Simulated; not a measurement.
# The cost of calculations on CH3F3SeTi

CH3F3SeTi has 9 atoms, and is taken here as neutral and with spin multiplicity 1. A run at the r²SCAN-D4/def2-SVP level (134 basis functions) needed 8.4 s, on 2 threads of an Arm Neoverse V2. Every run below took under ten seconds.

Neighbour distances: Ti–Se 2.60 Å, Ti–F 1.71 Å, Ti–C 2.15 Å, C–H 1.09 Å. Single points, computed with an electronic-structure code. Hardware for each run: 2 threads of an Arm Neoverse V2.

| Method | Basis | Energy (hartree) | Wall time | Notes |
| --- | --- | --- | --- | --- |
| r²SCAN-D4 | def2-SVP (134 functions) | −3589.72918 | 8.4 s | no search from other starts |
| HF | STO-3G (59 functions) | −3546.84820 | 1.9 s |  |

No cost ratio is given, since the runs differ in settings.

The r²SCAN-D4/def2-SVP run was launched with `dft run input.yaml --threads 2 --pin off --max-ram 6090MiB --events-out events.jsonl --progress --plain --runs-dir runs`.

Times are wall-clock times, each measured once on a shared host, where other jobs can slow it. The program was a development build of December 2026, and later builds may differ in speed. Unless noted, its times include a search for a lower state from other starts. The results hold for the settings shown, and need not be converged.
